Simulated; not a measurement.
# Pt2Ni3 at 2 levels of theory: results, times and hardware

The system is a crystal of composition Pt2Ni3. A run at the r²SCAN level (5 atoms, 12×12×10 k mesh) needed 5.9 min, on 4 threads of an Arm Neoverse V1.

Cell: 5 atoms, space group C2/m, edges of 4.530, 4.530 and 5.849 Å, angles of 129.3°, 129.3° and 48.8°, 12.97 Å³ per atom. Single points with forces, stress and populations, computed with an electronic-structure code. Settings: spin-polarised.

| Method | Basis | k mesh | Gap (eV) | Pressure (GPa) | Largest force (eV/Å) | Net moment (μB) | Wall time | Hardware | Notes |
| --- | --- | --- | --- | --- | --- | --- | --- | --- | --- |
| PBE | PAW, 420 eV | 6×6×4 | none | −0.2 | 0.011 | 2.79 | 4.5 s | 4 threads, Intel Xeon 6975P-C (Granite Rapids) |  |
| r²SCAN | PAW, 500 eV | 12×12×10 | none | −5.4 | 0.056 | 3.26 | 5.9 min | 4 threads, Arm Neoverse V1 | also bands on a path, DOS and Bader charges |

No cost ratio is given, since the runs differ in hardware and settings.

The r²SCAN run was launched with `dft run input.yaml --threads 4 --pin off --max-ram 8192MiB --backend cpu --events-out ev --progress --plain --runs-dir out`.

Each time is the wall time of a single run on a shared host, where other jobs can slow it. The times of the program are those of a development build of December 2026. With spin, its times can include a search for a lower state. Some runs may not have reached the lowest state. Results belong to these settings; their convergence is not shown here.
